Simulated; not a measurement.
# The cost of calculations on C4H3NO2

C4H3NO2 (SMILES N#CC1(C=O)CO1) has 10 atoms, and is taken here as neutral and with spin multiplicity 1. A run at the CCSD(T)/def2-SVP level (113 basis functions) needed 9.0 s, on 2 threads of an Intel Xeon 6975P-C (Granite Rapids).

Neighbour distances: C–O 1.20 to 1.43 Å, C–N 1.16 Å, C–C 1.45 to 1.52 Å, C–H 1.10 to 1.12 Å. Single points, computed with an electronic-structure code. Each one ran with 2 threads of an Intel Xeon 6975P-C (Granite Rapids).

| Method | Basis | Energy (hartree) | Correlation energy (hartree) | Wall time | Notes |
| --- | --- | --- | --- | --- | --- |
| MP2 | def2-TZVPP (259 functions) | −358.72209 | −1.26981 | 6.3 s | 7 frozen orbitals |
| CCSD(T) | def2-SVP (113 functions) | −358.12897 | −1.09809 | 9.0 s | 7 frozen orbitals |

No ratio is drawn from the two times, since the runs differ in settings.

Another geometry was used too. Neighbour distances: C–O 1.19 to 1.40 Å, C–N 1.14 Å, C–C 1.44 to 1.50 Å, C–H 1.08 to 1.11 Å. Single point, run with an electronic-structure code. Settings: def2-SVP (113 functions); no search from other starts. r²SCAN-D4 took 1.3 s on 2 threads of an Intel Xeon 6975P-C (Granite Rapids). Result: energy −358.87312 hartree, HOMO–LUMO gap 4.33 eV.

The CCSD(T)/def2-SVP run was launched with `dft run input.yaml --threads 2 --pin off --max-ram 5220MiB --events-out events.jsonl --progress --plain --runs-dir runs`.

Times are wall-clock times, each measured once on a host shared with other jobs, which makes it rough. The times of the program are those of a development build of December 2026. Unless noted, its times include a search for a lower state from other starts. The results hold for the settings shown, and need not be converged.
